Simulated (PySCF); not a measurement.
# Timings for C7H18SeSi: KT3 and PBE0

C7H18SeSi (SMILES CCCC[Se][Si](C)(C)C) has 27 atoms, and is taken here as neutral and with spin multiplicity 1. An NMR calculation at the PBE0/6-31G* level (184 basis functions) finished in 41 s in PySCF, on 1 thread of an Arm Neoverse V1. Every run below took under five minutes.

Neighbour distances include: Si–Se 2.33 Å, C–Se 1.98 Å, Si–C 1.90 to 1.91 Å, C–C 1.52 Å. NMR calculations, computed with PySCF 2.14.0 (with in-house routines). Settings: 6-31G* (184 functions); density fitting. Each run used 1 thread of an Arm Neoverse V1.
- KT3: 72 s; mean C shielding 176.1 ppm, mean H shielding 31.55 ppm, HOMO–LUMO gap 4.70 eV
- PBE0: 41 s; mean C shielding 180.0 ppm, mean H shielding 31.42 ppm, HOMO–LUMO gap 6.72 eV

No cost ratio is given, since the runs differ in settings.

Each time is the wall time of a single run on a host shared with other jobs, which makes it rough. Results belong to these settings; their convergence is not shown here.
